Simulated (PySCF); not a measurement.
# EuH5O: results and run times by method

EuH5O has 7 atoms, and is taken here as neutral and with spin multiplicity 1. A run at the TPSSh level (72 basis functions) needed 3.9 s in PySCF, on 2 threads of an Arm Neoverse V1, building on an earlier run. Every run below took under ten seconds.

Neighbour distances: Eu–O 2.36 Å, Eu–H 2.05 to 2.36 Å, O–H 0.96 to 1.03 Å. Single points with forces, run with PySCF 2.14.0. Settings: Eu lcecp-1-SVP with ECP52, H def2-SVP, O def2-SVP (72 functions); density fitting; 6 f electrons in the core, outside the multiplicity; started from an earlier run. Hardware for each run: 2 threads of an Arm Neoverse V1.

| Method | Energy (hartree) | HOMO–LUMO gap (eV) | Dipole (D) | Wall time |
| --- | --- | --- | --- | --- |
| M06-L | −113.42205 | 4.39 | 4.03 | 4.3 s |
| TPSSh | −113.43302 | 4.49 | 4.13 | 3.9 s |

No ratio is drawn from the two times, because of a start from an earlier run.

The TPSSh run was launched with `OMP_NUM_THREADS=2 python run.py`.

Each time is the wall time of a single run on a shared host, where other jobs can slow it. Results belong to these settings; their convergence is not shown here.
